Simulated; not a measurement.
# The cost of calculations on C3H5BrCl2

C3H5BrCl2 (SMILES ClCCC(Cl)Br) has 11 atoms, and is taken here as neutral and with spin multiplicity 1. A run at the r²SCAN-D4/def2-SVP level (135 basis functions) finished in 2.2 s, on 4 threads of an Arm Neoverse V1. Every run below took under ten seconds.

Neighbour distances: C–Br 1.97 Å, C–Cl 1.78 to 1.79 Å, C–C 1.52 Å, C–H 1.09 Å. Single points, computed with an electronic-structure code. Each run used 4 threads of an Arm Neoverse V1.

| Method | Basis | Energy (hartree) | Wall time | Notes |
| --- | --- | --- | --- | --- |
| r²SCAN-D4 | def2-SVP (135 functions) | −3611.05683 | 2.2 s | no search from other starts |
| HF | STO-3G (56 functions) | −3568.95698 | 0.26 s |  |

No cost ratio is given, since the runs differ in settings.

The r²SCAN-D4/def2-SVP run was launched with `dft run input.yaml --threads 4 --pin off --max-ram 7830MiB --events-out events.jsonl --progress --plain --runs-dir runs`.

Times are wall-clock times, each measured once on a host shared with other jobs, which makes it rough. The times of the program are those of a development build of December 2026. Unless noted, its times include a search for a lower state from other starts. Results belong to these settings; their convergence is not shown here.
